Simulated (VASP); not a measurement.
# Zn16TeS15: results and run times by method

The system is a supercell of composition Zn16TeS15. A run at the r²SCAN level (32 atoms, 3×3×2 k mesh) finished in 5.7 min in VASP, on one NVIDIA H100 GPU and 4 MPI ranks on an AMD EPYC 7R13 (Zen 3).

Cell: 32 atoms, edges of 7.645, 7.645 and 12.520 Å, angles of 90°, 90° and 120°, 19.81 Å³ per atom. Single points with forces and stress, computed with VASP 6.6.1. Settings: a 3×3×2 k mesh; no spin polarisation.
- PBE (plane waves to 520 eV with PAW (S, Te, Zn); also fields on a grid): 15 min with 1 MPI rank on an Intel Xeon 6975P-C (Granite Rapids); gap 1.72 eV, pressure 3.4 GPa, largest force 0.012 eV/Å
- r²SCAN (plane waves to 440 eV with PAW (S, Te, Zn); also field gradients): 5.7 min on one NVIDIA H100 GPU and 4 MPI ranks on an AMD EPYC 7R13 (Zen 3); gap 2.25 eV, pressure 0.9 GPa, largest force 0.034 eV/Å

No cost ratio is given, since the runs differ in hardware and settings. The time of r²SCAN includes a first step with PBE, which took 2.6 min. A busy host probably lengthened the runs of PBE and r²SCAN.

Each step of the r²SCAN run was launched with `mpirun -np 4 vasp_std > vasp.out`.

Each time is the wall time of a single run on a shared host, where other jobs can slow it. Other jobs may have used the GPU too. Gaps lie between the cell's highest filled and lowest empty level on the k mesh. Results belong to these settings; their convergence is not shown here.
